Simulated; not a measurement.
# KNa3Cl4 at 3 levels of theory: results, times and hardware

The system is a crystal of composition KNa3Cl4. A run at the HSE06 level (8 atoms, 6×6×4 k mesh) finished in 12 min, on 4 threads of an Intel Xeon at 2.7 GHz.

Starting cell: 8 atoms, space group C2/m, edges of 4.074, 7.057 and 7.057 Å, angles of 99.6°, 90° and 106.8°, 23.91 Å³ per atom. Relaxations of cell and atoms, run with an electronic-structure code. Further output: fields on a grid. Settings: a 6×6×4 k mesh; no spin polarisation. Hardware for each run: 4 threads of an Intel Xeon at 2.7 GHz.
- PBEsol (plane waves to 420 eV with PAW): 42 s; relaxed volume 24.05 Å³/atom, gap 4.93 eV
- r²SCAN (plane waves to 500 eV with PAW): 91 s; relaxed volume 24.28 Å³/atom, gap 5.80 eV

No cost ratio is given, since the runs differ in settings.

Another cell: 8 atoms, space group C2/m, edges of 4.067, 7.067 and 7.097 Å, angles of 99.6°, 90° and 106.7°, 24.05 Å³ per atom. Single points with forces, stress and bands on a path, computed with an electronic-structure code. Settings: plane waves to 420 eV with PAW; a 6×6×4 k mesh; no spin polarisation. Hardware for each run: 4 threads of an Intel Xeon at 2.7 GHz.
- PBEsol: 11 s; gap 4.93 eV, pressure 0.0 GPa, largest force 0.002 eV/Å
- HSE06: 12 min; gap 6.46 eV, pressure 0.8 GPa, largest force 0.034 eV/Å

No cost ratio is given, since the runs differ in settings. From PBEsol to HSE06 the gap goes from 4.93 to 6.46 eV.

The HSE06 run was launched with `dft run input.yaml --threads 4 --pin off --max-ram 10240MiB --backend cpu --events-out ev --progress --plain --runs-dir out`.

Each time is the wall time of a single run on a shared host, where other jobs can slow it. The times of the program are those of a development build of December 2026. Gaps are read on the k mesh, which can miss the band edges. The results hold for the settings shown, and need not be converged.
